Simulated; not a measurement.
# Timings for GaSiH5O2: PBE, CCSD(T) and more

GaSiH5O2 has 9 atoms, and is taken here with a charge of +1 and with spin multiplicity 2. A run at the CCSD(T)/def2-TZVPP level (222 basis functions) took 6.5 s, on one NVIDIA H100 GPU and 2 threads of an AMD EPYC 7R13 (Zen 3). Every run below took under a minute.

Neighbour distances include: Ga–Si 2.40 Å, Ga–O 1.81 Å, Si–O 1.65 Å, Ga–H 1.57 Å. Single points, run with an electronic-structure code. Settings: unrestricted.

| Method | Basis | Energy (hartree) | Correlation energy (hartree) | Wall time | Hardware | Notes |
| --- | --- | --- | --- | --- | --- | --- |
| PBE-D4 | def2-TZVPP (222 functions) | −2367.00363 | – | 11 s | 2 threads, AMD EPYC 7R13 (Zen 3) |  |
| r²SCAN-D4 | def2-TZVPP (222 functions) | −2367.49102 | – | 17 s | 2 threads, AMD EPYC 7R13 (Zen 3) |  |
| B3LYP-D4 | def2-TZVPP (222 functions) | −2367.68135 | – | 14 s | 2 threads, AMD EPYC 7R13 (Zen 3) |  |
| PBE0-D4 | def2-TZVPP (222 functions) | −2367.06119 | – | 11 s | 2 threads, AMD EPYC 7R13 (Zen 3) |  |
| ωB97M-V | def2-TZVPP (222 functions) | −2367.41171 | – | 26 s | 2 threads, AMD EPYC 7R13 (Zen 3) |  |
| B2PLYP | def2-TZVPP (222 functions) | −2367.01155 | – | 30 s | 2 threads, AMD EPYC 7R13 (Zen 3) | 16 frozen orbitals |
| MP2 | def2-QZVPP (423 functions) | −2365.79772 | −1.10853 | 12 s | 1 × NVIDIA H100 + 2 threads, AMD EPYC 7R13 (Zen 3) | 16 frozen orbitals |
| CCSD(T) | def2-TZVPP (222 functions) | −2365.49997 | −0.86816 | 6.5 s | 1 × NVIDIA H100 + 2 threads, AMD EPYC 7R13 (Zen 3) | 16 frozen orbitals |

No ratio to PBE-D4/def2-TZVPP is drawn for the higher levels, because of different hardware or settings or searches for a lower state.

The CCSD(T)/def2-TZVPP run was launched with `dft run in.yaml --threads 2 --pin off --events-out ev --progress --plain --max-ram 22528MiB --backend cuda --devices 0, --max-vram 18GiB`.

Each time is the wall time of a single run on a host shared with other jobs, which makes it rough. Other jobs may have used the GPU too. The program was a development build of December 2026, and later builds may differ in speed. Unless noted, its times include a search for a lower state from other starts. The results hold for the settings shown, and need not be converged.
